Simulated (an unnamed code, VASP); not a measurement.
How long does r²SCAN take for SeO2?

The system is a periodic cell of composition SeO2. A relaxation of cell and atoms at the r²SCAN level (24 atoms, 4×4×6 k mesh) took 3.8 min in the unnamed code, on 8 threads of an Arm Neoverse V1.

Starting cell: 24 atoms, space group P4_2/mbc, edges of 8.335, 8.335 and 5.060 Å, angles of 90°, 14.65 Å³ per atom. Relaxations of cell and atoms, computed with the unnamed code. Settings: a 4×4×6 k mesh; no spin polarisation.

Method  Basis                         Relaxed volume (Å³/atom)  Gap (eV)  Wall time  Hardware                                        Notes
LDA     PAW (an earlier set), 420 eV  13.55                     3.57      2.5 min    8 threads, Intel Xeon 6975P-C (Granite Rapids)
PBEsol  PAW (an earlier set), 420 eV  14.77                     3.46      94 s       8 threads, Intel Xeon 6975P-C (Granite Rapids)
r²SCAN  PAW (an earlier set), 500 eV  15.17                     4.04      3.8 min    8 threads, Arm Neoverse V1                      also fields on a grid

No ratio to LDA is drawn for r²SCAN, since the runs differ in hardware and settings.

Another cell: 24 atoms, space group P4_2/mbc, edges of 8.372, 8.372 and 5.083 Å, angles of 90°, 14.84 Å³ per atom. Single points with forces and stress, computed with VASP 6.6.1. Settings: plane waves to 520 eV with PAW (O, Se); no spin polarisation.

Method  k mesh  Gap (eV)  Pressure (GPa)  Largest force (eV/Å)  Hardware                                                                   Notes
PBE     2×2×4   3.53      5.8             0.893                 1 MPI rank, Intel Xeon Platinum 8259CL (Cascade Lake)                      also fields on a grid
r²SCAN  3×3×5   4.05      0.4             0.052                 1 × NVIDIA H100 + 1 MPI rank, Intel Xeon Platinum 8481C (Sapphire Rapids)  also field gradients

The r²SCAN (unnamed code) run was launched with:
    dft run input.yaml --threads 8 --pin off --max-ram 22528MiB --backend cpu --events-out ev --progress --plain --runs-dir out

Times are wall-clock times, each measured once on a shared host, where other jobs can slow it. The unnamed code was a development build of December 2026, and later builds may differ in speed. Gaps are read on the k mesh, which can miss the band edges. The results hold for the settings shown, and need not be converged.
